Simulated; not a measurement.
# The cost of calculations on C3H3BrF2O

C3H3BrF2O (SMILES FCOC(F)=CBr) has 10 atoms, and is taken here as neutral and with spin multiplicity 1. A run at the r²SCAN-D4/def2-SVP level (131 basis functions) finished in 1.6 s, on 4 threads of an Arm Neoverse V2. Every run below took under ten seconds.

Neighbour distances include: C–Br 1.88 Å, C–F 1.33 to 1.34 Å, C–O 1.34 to 1.39 Å, C–C 1.33 Å. Single points, run with an electronic-structure code. Hardware for each run: 4 threads of an Arm Neoverse V2.

| Method | Basis | Energy (hartree) | Wall time | Notes |
| --- | --- | --- | --- | --- |
| r²SCAN-D4 | def2-SVP (131 functions) | −2964.33547 | 1.6 s | no search from other starts |
| HF | STO-3G (51 functions) | −2928.50052 | 0.18 s |  |

No cost ratio is given, since the runs differ in settings.

The r²SCAN-D4/def2-SVP run was launched with `dft run input.yaml --threads 4 --pin off --max-ram 7830MiB --events-out events.jsonl --progress --plain --runs-dir runs`.

Each time is the wall time of a single run on a shared host, where other jobs can slow it. The times of the program are those of a development build of December 2026. Unless noted, its times include a search for a lower state from other starts. The results hold for the settings shown, and need not be converged.
